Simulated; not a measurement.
# How long does HSE06 take for Sr27Zr14Ti13O81?

The system is a periodic cell of composition Sr27Zr14Ti13O81. A run at the HSE06 level (135 atoms, 1×1×1 k mesh) finished in 90 s, on one NVIDIA GB300 GPU and 8 threads of an Arm Neoverse V2. Every run below took under five minutes.

Cell: 135 atoms, space group P1, edges of 12.016 Å, angles of 90°, 12.85 Å³ per atom. Single point with forces, populations and analysis of states, run with an electronic-structure code. Settings: plane waves to 420 eV with PAW; a 1×1×1 k mesh; no spin polarisation. HSE06 took 90 s on one NVIDIA GB300 GPU and 8 threads of an Arm Neoverse V2. Result: gap 3.88 eV, largest force 0.502 eV/Å.

The forces show that the atoms are well away from equilibrium.

Starting cell: 135 atoms, space group P1, edges of 12.032 Å, angles of 90°, 12.90 Å³ per atom. Relaxation of the atoms and part of the cell, run with an electronic-structure code. Further output: populations. Settings: plane waves to 420 eV with PAW; a 1×1×1 shifted k mesh; no spin polarisation. PBEsol took 46 s on one NVIDIA GB300 GPU and 8 threads of an Arm Neoverse V2. Result: relaxed volume 12.85 Å³/atom, gap 2.94 eV.

The HSE06 run was launched with `dft run in.yaml --threads 8 --pin off --max-ram 118750MiB --runs-dir r --events-out ev --progress --plain --backend cuda --devices 0,`.

Times are wall-clock times, each measured once on a host shared with other jobs, which makes it rough. Other jobs may have used the GPU too. The program was a development build of December 2026, and later builds may differ in speed. Gaps are read on the k mesh, which can miss the band edges. Results belong to these settings; their convergence is not shown here.
